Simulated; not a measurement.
# How long does CCSD(T) take for C4H3FN2Se?

C4H3FN2Se (SMILES C=Cc1nc(F)n[se]1) has 11 atoms, and is taken here as neutral and with spin multiplicity 1. A run at the CCSD(T)/def2-SVP level (145 basis functions) took 47 s, on 4 threads of an Arm Neoverse V1. Every run below took under a minute.

Neighbour distances include: N–Se 1.81 Å, C–Se 1.90 Å, C–F 1.32 Å, C–N 1.30 to 1.35 Å. Single points, run with an electronic-structure code. Hardware for each run: 4 threads of an Arm Neoverse V1.

| Method | Basis | Energy (hartree) | Correlation energy (hartree) | Wall time | Notes |
| --- | --- | --- | --- | --- | --- |
| MP2 | def2-TZVPP (307 functions) | −2763.02777 | −1.53436 | 9.6 s | 16 frozen orbitals |
| CCSD(T) | def2-SVP (145 functions) | −2762.09176 | −1.32728 | 47 s | 16 frozen orbitals |

No ratio is drawn from the two times, since the runs differ in settings.

Another geometry was used too. Neighbour distances include: N–Se 1.77 Å, C–Se 1.90 Å, C–F 1.32 Å, C–N 1.30 to 1.34 Å. Single point, run with an electronic-structure code. Settings: def2-SVP (145 functions); no search from other starts. r²SCAN-D4 took 1.9 s on 4 threads of an Arm Neoverse V1. Result: energy −2764.33655 hartree.

The CCSD(T)/def2-SVP run was launched with `dft run input.yaml --threads 4 --pin off --max-ram 7830MiB --events-out events.jsonl --progress --plain --runs-dir runs`.

Each time is the wall time of a single run on a host shared with other jobs, which makes it rough. The program was a development build of December 2026, and later builds may differ in speed. Unless noted, its times include a search for a lower state from other starts. The results hold for the settings shown, and need not be converged.
